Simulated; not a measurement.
MoCu4 at 8 levels of theory: results, times and hardware

MoCu4 has 5 atoms, and is taken here with a charge of −1 and with spin multiplicity 2. A run at the RPA@PBE/def2-TZVPD level (232 basis functions) took 38 s, on 4 threads of an Arm Neoverse V2, building on an earlier run. Every run below took under five minutes.

Neighbour distances: Mo–Cu 2.51 to 2.55 Å, Cu–Cu 2.40 to 2.46 Å. Single points, run with an electronic-structure code. Settings: unrestricted; no search from other starts. Each run used 4 threads of an Arm Neoverse V2.

Method      Basis                       Energy (hartree)  Correlation energy (hartree)  Wall time  Notes
PBE-D4      def2-TZVPD (232 functions)  −6629.44541       –                             55 s       core potential; started from an earlier run; also forces
r²SCAN-D4   def2-TZVPD (232 functions)  −6630.34003       –                             84 s       core potential; started from an earlier run
HF          STO-3G (99 functions)       −10418.03101      –                             38 s
B3LYP-D4    def2-TZVPD (232 functions)  −6630.57264       –                             58 s       core potential; started from an earlier run
PBE0-D4     def2-TZVPD (232 functions)  −6629.34247       –                             60 s       core potential; started from an earlier run
r²SCAN0-D4  def2-TZVPD (232 functions)  −6630.04316       –                             1.9 min    core potential; started from an earlier run
MP2         def2-TZVPD (232 functions)  −6625.34233       −2.13488                      48 s       36 frozen orbitals; core potential; started from an earlier run
RPA@PBE     def2-TZVPD (232 functions)  −6625.73359       −2.82407                      38 s       36 frozen orbitals; core potential; started from an earlier run

No ratio to PBE-D4/def2-TZVPD is drawn for the higher levels, since the runs differ in settings. The highest filled level lies above zero in at least one run, where the extra charge is then held only by the finite basis. ⟨S²⟩ of the unrestricted determinant reaches 8.62, against 0.75 for a pure spin state.

The RPA@PBE/def2-TZVPD run was launched with:
    dft run in.yaml --threads 4 --pin off --events-out ev --progress --plain --max-ram 4787MiB

Times are wall-clock times, each measured once on a shared host, where other jobs can slow it. The program was a development build of December 2026, and later builds may differ in speed. The results hold for the settings shown, and need not be converged.
